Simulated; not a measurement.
# How long does RPA@PBE take for FeN3H9F3?

FeN3H9F3 has 16 atoms, and is taken here as neutral and with spin multiplicity 6, which need not be its ground state. A run at the RPA@PBE/def2-TZVP level (285 basis functions) took 10 s, on 4 threads of an Intel Xeon Platinum 8581C (Emerald Rapids), building on an earlier run. Every run below took under a minute.

Neighbour distances: Fe–F 1.86 to 1.89 Å, Fe–N 2.23 to 2.33 Å, N–H 1.03 Å. Single points, computed with an electronic-structure code. Settings: def2-TZVP (285 functions); unrestricted; no search from other starts; started from an earlier run. Each one ran with 4 threads of an Intel Xeon Platinum 8581C (Emerald Rapids).

| Method | Energy (hartree) | Correlation energy (hartree) | Dipole (D) | Wall time | Notes |
| --- | --- | --- | --- | --- | --- |
| PBE-D4 | −1732.59841 | – | 3.41 | 3.8 s | also forces |
| revPBE-D4 | −1733.08469 | – | – | 3.4 s |  |
| r²SCAN-D4 | −1733.10108 | – | – | 6.0 s |  |
| PBE0-D4 | −1732.61429 | – | – | 8.5 s |  |
| r²SCAN0-D4 | −1732.99590 | – | – | 11 s |  |
| ωB97X-V | −1733.00089 | – | – | 13 s |  |
| MP2 | −1731.60653 | −1.85092 | – | 8.0 s | 11 frozen orbitals |
| RPA@PBE | −1732.47334 | −2.93965 | – | 10 s | 11 frozen orbitals |

No ratio to PBE-D4 is drawn for the higher levels, since the runs differ in settings.

The RPA@PBE run was launched with `dft run in.yaml --threads 4 --pin off --events-out ev --progress --plain --max-ram 4787MiB`.

Times are wall-clock times, each measured once on a host shared with other jobs, which makes it rough. The times of the program are those of a development build of December 2026. Results belong to these settings; their convergence is not shown here.
